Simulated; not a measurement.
# CH4BNO at 2 levels of theory: results, times and hardware

CH4BNO (SMILES BC(N)=O) has 8 atoms, and is taken here as neutral and with spin multiplicity 1. A geometry optimisation at the BHLYP-D4/STO-3G level (24 basis functions) took 16 s, on 1 thread of an Intel Xeon 6975P-C (Granite Rapids). Every run below took under a minute.

Neighbour distances at the start include: C–O 1.29 Å, C–N 1.40 Å, B–C 1.50 Å, N–H 1.04 to 1.10 Å. Geometry optimisations, computed with an electronic-structure code.

| Method | Basis | Energy (hartree) | Dipole (D) | Wall time | Hardware | Notes |
| --- | --- | --- | --- | --- | --- | --- |
| PBE-D4 | def2-SVP (76 functions) | −194.95156 | 4.84 | 8.5 s | 2 threads, AMD EPYC 9R45 (Zen 5) |  |
| BHLYP-D4 | STO-3G (24 functions) | −192.63089 | 2.19 | 16 s | 1 thread, Intel Xeon 6975P-C (Granite Rapids) | unrestricted |

No ratio is drawn from the two times, since the runs differ in hardware and settings.

The BHLYP-D4/STO-3G run was launched with `dft run input.yaml --threads 1 --pin off --max-ram 2048MiB --backend cpu --events-out ev --progress --plain --runs-dir out`.

Times are wall-clock times, each measured once on a shared host, where other jobs can slow it. The program was a development build of December 2026, and later builds may differ in speed. Unless noted, its times include a search for a lower state from other starts. Results belong to these settings; their convergence is not shown here.
